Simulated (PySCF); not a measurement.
# What WP04 and PBE0 cost for C4H4Cl2

C4H4Cl2 (SMILES ClCC1=C(Cl)C1) has 10 atoms, and is taken here as neutral and with spin multiplicity 1. A run at the PBE0/def2-SVP level (112 basis functions) needed 3.2 s in PySCF, on 1 thread of an Arm Neoverse V2. Every run below took under a minute.

Neighbour distances: C–Cl 1.67 to 1.81 Å, C–C 1.30 to 1.52 Å, C–H 1.08 to 1.09 Å. NMR calculation with field gradients and fields on a grid, computed with PySCF 2.14.0 (with in-house routines). Settings: pcSseg-1 (136 functions); density fitting; continuum solvent, dimethylsulfoxide. WP04 took 13 s on 1 thread of an Arm Neoverse V2. Result: mean C shielding 95.9 ppm, mean H shielding 28.73 ppm, HOMO–LUMO gap 5.36 eV.

The geometry is the same as above. Single point, run with PySCF 2.14.0 (with in-house routines). Settings: def2-SVP (112 functions); density fitting; continuum solvent, dimethylsulfoxide. PBE0 took 3.2 s on 1 thread of an Arm Neoverse V2. Result: energy −1074.25229 hartree, HOMO–LUMO gap 6.42 eV, dipole 2.06 D.

Each time is the wall time of a single run on a shared host, where other jobs can slow it. Results belong to these settings; their convergence is not shown here.
